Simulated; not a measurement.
# How long does r²SCAN take for C2H3LiOZn?

C2H3LiOZn has 8 atoms, and is taken here as neutral and with spin multiplicity 1. A run at the r²SCAN-D4/def2-SVP level (97 basis functions) took 1.4 s, on 1 thread of an AMD EPYC 9R45 (Zen 5). Every run below took under ten seconds.

Neighbour distances include: Zn–O 2.22 Å, Zn–C 1.93 Å, C–O 1.36 Å, C–C 1.33 Å. Single points, computed with an electronic-structure code. Each one ran with 1 thread of an AMD EPYC 9R45 (Zen 5).
- r²SCAN-D4 (def2-SVP, 97 functions; no search from other starts): 1.4 s; energy −1939.64875 hartree
- HF (STO-3G, 41 functions): 0.50 s; energy −1914.89985 hartree

No ratio is drawn from the two times, since the runs differ in settings.

The r²SCAN-D4/def2-SVP run was launched with `dft run input.yaml --threads 1 --pin off --max-ram 2610MiB --events-out events.jsonl --progress --plain --runs-dir runs`.

Times are wall-clock times, each measured once on a host shared with other jobs, which makes it rough. The program was a development build of December 2026, and later builds may differ in speed. Unless noted, its times include a search for a lower state from other starts. Results belong to these settings; their convergence is not shown here.
